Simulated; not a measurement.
# TiH2SF4 at 2 levels of theory: results, times and hardware

TiH2SF4 has 8 atoms, and is taken here as neutral and with spin multiplicity 1. A geometry optimisation at the B3LYP/def2-SVP level (115 basis functions) took 28 s, on 4 threads of an Intel Xeon Platinum 8175M (Skylake). Every run below took under five minutes.

Neighbour distances at the start: Ti–S 2.38 Å, Ti–F 1.73 Å, S–H 1.36 Å, F–H 0.93 Å. No bond of normal length joins TiHSF3 and HF, which come within 2.60 Å. Geometry optimisation, computed with an electronic-structure code. Settings: def2-SVP (115 functions). B3LYP took 28 s on 4 threads of an Intel Xeon Platinum 8175M (Skylake). Result: energy −1647.97934 hartree, dipole 2.06 D.

Neighbour distances at the start: Ti–S 2.38 Å, Ti–F 1.71 Å, S–H 1.34 Å, F–H 0.91 Å. No bond of normal length joins TiHSF3 and HF, which come within 2.60 Å. Geometry optimisation, run with an electronic-structure code. Settings: def2-SVP (115 functions). HF took 2.6 min on 2 threads of an Intel Xeon Platinum 8259CL (Cascade Lake). Result: energy −1644.52174 hartree, dipole 2.20 D.

The B3LYP run was launched with `dft run input.yaml --threads 4 --pin off --max-ram 5120MiB --backend cpu --events-out ev --progress --plain --runs-dir out`.

Each time is the wall time of a single run on a host shared with other jobs, which makes it rough. The program was a development build of December 2026, and later builds may differ in speed. Unless noted, its times include a search for a lower state from other starts. Results belong to these settings; their convergence is not shown here.
